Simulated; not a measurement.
# How long does CCSD(T) take for HfH3Se3Cl?

HfH3Se3Cl has 8 atoms, and is taken here as neutral and with spin multiplicity 1. A run at the CCSD(T)/def2-SVP level (161 basis functions) finished in 2.6 min, on 2 threads of an Arm Neoverse V1. Every run below took under five minutes.

Neighbour distances include: Hf–Se 2.57 to 2.92 Å, Hf–Cl 2.33 Å, Se–Se 2.35 Å, Hf–H 1.83 Å. Single points, computed with an electronic-structure code. Settings: core potential. Hardware for each run: 2 threads of an Arm Neoverse V1.

| Method | Basis | Energy (hartree) | Correlation energy (hartree) | Wall time | Notes |
| --- | --- | --- | --- | --- | --- |
| MP2 | def2-TZVPP (284 functions) | −7709.80707 | −1.33642 | 23 s | 32 frozen orbitals |
| CCSD(T) | def2-SVP (161 functions) | −7708.52031 | −1.12407 | 2.6 min | 32 frozen orbitals |

No cost ratio is given, since the runs differ in settings.

The CCSD(T)/def2-SVP run was launched with `dft run input.yaml --threads 2 --pin off --max-ram 6090MiB --events-out events.jsonl --progress --plain --runs-dir runs`.

Each time is the wall time of a single run on a host shared with other jobs, which makes it rough. The times of the program are those of a development build of December 2026. Unless noted, its times include a search for a lower state from other starts. The results hold for the settings shown, and need not be converged.
